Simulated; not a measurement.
# What HF and r²SCAN cost for C2H2FNaZn

C2H2FNaZn has 7 atoms, and is taken here as neutral and with spin multiplicity 1. A run at the r²SCAN-D4/def2-SVP level (98 basis functions) finished in 2.8 s, on 2 threads of an Arm Neoverse V1. Every run below took under ten seconds.

Neighbour distances include: Na–Zn 2.80 Å, Zn–F 2.17 Å, Zn–C 2.06 Å, Na–F 1.80 Å. Single points, run with an electronic-structure code. Hardware for each run: 2 threads of an Arm Neoverse V1.

| Method | Basis | Energy (hartree) | Wall time | Notes |
| --- | --- | --- | --- | --- |
| r²SCAN-D4 | def2-SVP (98 functions) | −2118.29790 | 2.8 s | no search from other starts |
| HF | STO-3G (44 functions) | −2091.05231 | 2.0 s |  |

No cost ratio is given, since the runs differ in settings.

The r²SCAN-D4/def2-SVP run was launched with `dft run input.yaml --threads 2 --pin off --max-ram 4350MiB --events-out events.jsonl --progress --plain --runs-dir runs`.

Times are wall-clock times, each measured once on a shared host, where other jobs can slow it. The times of the program are those of a development build of December 2026. Unless noted, its times include a search for a lower state from other starts. The results hold for the settings shown, and need not be converged.
